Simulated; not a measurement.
# B32P32F at 2 levels of theory: results, times and hardware

The system is a supercell of composition B32P32F with a charge of +1 per cell. A run at the HSE06 level (65 atoms, 1×1×1 shifted k mesh) needed 40 s, on one NVIDIA H100 GPU and 2 threads of an AMD EPYC 7R13 (Zen 3). Every run below took under five minutes.

Cell: 65 atoms, edges of 9.040 Å, angles of 90°, 11.37 Å³ per atom. Single point with forces, populations, fields on a grid and analysis of states, run with an electronic-structure code. Settings: plane waves to 420 eV with PAW; a 1×1×1 shifted k mesh; no spin polarisation; symmetry off. HSE06 took 40 s on one NVIDIA H100 GPU and 2 threads of an AMD EPYC 7R13 (Zen 3). Result: gap 0.92 eV, largest force 0.624 eV/Å.

At one k point in this cell, the results of HSE06 may be off. The forces show that the atoms are well away from equilibrium.

Starting cell: 65 atoms, edges of 9.040 Å, angles of 90°, 11.37 Å³ per atom. Its atoms' positions may differ from those above. Relaxation of the atoms, run with an electronic-structure code. Further output: populations. Settings: plane waves to 420 eV with PAW; a 1×1×1 shifted k mesh; no spin polarisation; symmetry off. PBEsol took 90 s on one NVIDIA H100 GPU and 2 threads of an AMD EPYC 7R13 (Zen 3). Result: gap 0.48 eV.

The HSE06 run was launched with `dft run in.yaml --threads 2 --pin off --max-ram 20900MiB --runs-dir r --events-out ev --progress --plain --backend cuda --devices 0, --max-vram 18GiB`.

Each time is the wall time of a single run on a host shared with other jobs, which makes it rough. Other jobs may have used the GPU too. The times of the program are those of a development build of December 2026. Gaps lie between the cell's highest filled and lowest empty level on the k mesh. The results hold for the settings shown, and need not be converged.
